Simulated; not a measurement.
# Mg2Mn3InS8 at 2 levels of theory: results, times and hardware

The system is a crystal of composition Mg2Mn3InS8. A run at the r²SCAN level (14 atoms, 6×6×6 k mesh) needed 22 min, on 1 thread of an Arm Neoverse V1.

Cell: 14 atoms, space group C2/m, edges of 7.337, 7.337 and 7.474 Å, angles of 119.9°, 119.9° and 60.6°, 20.44 Å³ per atom. Single points with forces, stress, populations and field gradients, run with an electronic-structure code. Settings: a 6×6×6 k mesh; spin-polarised. Hardware for each run: 1 thread of an Arm Neoverse V1.

| Method | Basis | Gap (eV) | Pressure (GPa) | Largest force (eV/Å) | Net moment (μB) | Wall time | Notes |
| --- | --- | --- | --- | --- | --- | --- | --- |
| PBE | PAW, 420 eV | none | −0.3 | 0.080 | 11.98 | 9.8 min |  |
| r²SCAN | PAW, 500 eV | none | −0.7 | 0.220 | 12.00 | 22 min | also fields on a grid |

No cost ratio is given, since the runs differ in settings.

The r²SCAN run was launched with `dft run input.yaml --threads 1 --pin off --max-ram 3072MiB --backend cpu --events-out ev --progress --plain --runs-dir out`.

Times are wall-clock times, each measured once on a host shared with other jobs, which makes it rough. The times of the program are those of a development build of December 2026. With spin, its times can include a search for a lower state. The results hold for the settings shown, and need not be converged.
